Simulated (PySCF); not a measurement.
# The cost of calculations on C5H7S

C5H7S (SMILES C=CC1([S-])CC1) has 13 atoms, and is taken here with a charge of −1 and with spin multiplicity 1. An NMR calculation at the PBE0/pcSseg-1 level (144 basis functions) finished in 14 s in PySCF, on 1 thread of an Arm Neoverse V2. Every run below took under a minute.

Neighbour distances: C–S 1.78 Å, C–C 1.33 to 1.51 Å, C–H 1.08 to 1.09 Å. NMR calculations with field gradients and a triplet excitation, run with PySCF 2.14.0 (with in-house routines). Settings: pcSseg-1 (144 functions); density fitting. Each run used 1 thread of an Arm Neoverse V2.

| Method | Mean C shielding (ppm) | Mean H shielding (ppm) | HOMO–LUMO gap (eV) | Wall time |
| --- | --- | --- | --- | --- |
| PBE0 | 121.5 | 29.57 | 4.55 | 14 s |
| X3LYP | 116.2 | 29.73 | 4.25 | 14 s |

No ratio is drawn from the two times, since the runs differ in settings.

Each time is the wall time of a single run on a host shared with other jobs, which makes it rough. The results hold for the settings shown, and need not be converged.
